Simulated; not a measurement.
Timings for C6H16GeO2: PBE, PBE0 and more

C6H16GeO2 has 25 atoms, and is taken here as neutral and with spin multiplicity 3, which need not be its ground state. A run at the PBE0-D4/def2-TZVP level (392 basis functions) needed 13 s, on one NVIDIA H100 GPU and 2 threads of an AMD EPYC 7R13 (Zen 3).

Neighbour distances include: Ge–O 1.80 Å, C–O 1.44 Å, C–C 1.53 Å, Ge–H 1.55 Å. Single points, run with an electronic-structure code. Settings: def2-TZVP (392 functions); unrestricted; no search from other starts. Each run used one NVIDIA H100 GPU and 2 threads of an AMD EPYC 7R13 (Zen 3).

Method     Energy (hartree)  Wall time  Notes
PBE-D4     −2464.89702       8.5 s      started from an earlier run
r²SCAN-D4  −2465.45665       7.0 s      started from an earlier run
PBE0-D4    −2464.96754       13 s

No ratio to PBE-D4 is drawn for r²SCAN-D4 or PBE0-D4, because of different settings or a start from an earlier run.

The PBE0-D4 run was launched with:
    dft run in.yaml --threads 2 --pin off --events-out ev --progress --plain --max-ram 22528MiB --backend cuda --devices 0, --max-vram 18GiB

Times are wall-clock times, each measured once on a shared host, where other jobs can slow it. Other jobs may have used the GPU too. The program was a development build of December 2026, and later builds may differ in speed. Results belong to these settings; their convergence is not shown here.
